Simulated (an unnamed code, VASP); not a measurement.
# The cost of calculations on SiBi2Te4

The system is a crystal of composition SiBi2Te4. A run at the PBE0 level (7 atoms, 3×3×1 k mesh) took 23 min in VASP, with 1 MPI rank on an AMD EPYC 9R14 (Zen 4).

Starting cell: 7 atoms, space group R-3m, edges of 4.334, 4.334 and 13.466 Å, angles of 80.7°, 99.3° and 120°, 30.75 Å³ per atom. Relaxation of cell and atoms, computed with the unnamed code. Settings: plane waves to 420 eV with PAW; a 5×5×5 k mesh; no spin polarisation; PBE. Result: relaxed volume 33.57 Å³/atom, gap 0.65 eV.

The cell is the same as at the start above. Single point with forces, stress and fields on a grid, computed with VASP 6.6.1. Settings: plane waves to 400 eV with PAW (Bi_d, Si, Te); a 3×3×1 k mesh; no spin polarisation; symmetry off. PBE0 took 23 min with 1 MPI rank on an AMD EPYC 9R14 (Zen 4). Result: gap 2.03 eV, pressure 0.1 GPa, largest force 1.363 eV/Å.

The forces show that the atoms are well away from equilibrium. The time of PBE0 includes a first step with PBE, which took 22 s. A busy host probably lengthened the run of PBE0.

Each step of the PBE0 run was launched with `mpirun -np 1 vasp_std > vasp.out`.

Times are wall-clock times, each measured once on a shared host, where other jobs can slow it. Gaps are read on the k mesh, which can miss the band edges. The results hold for the settings shown, and need not be converged.
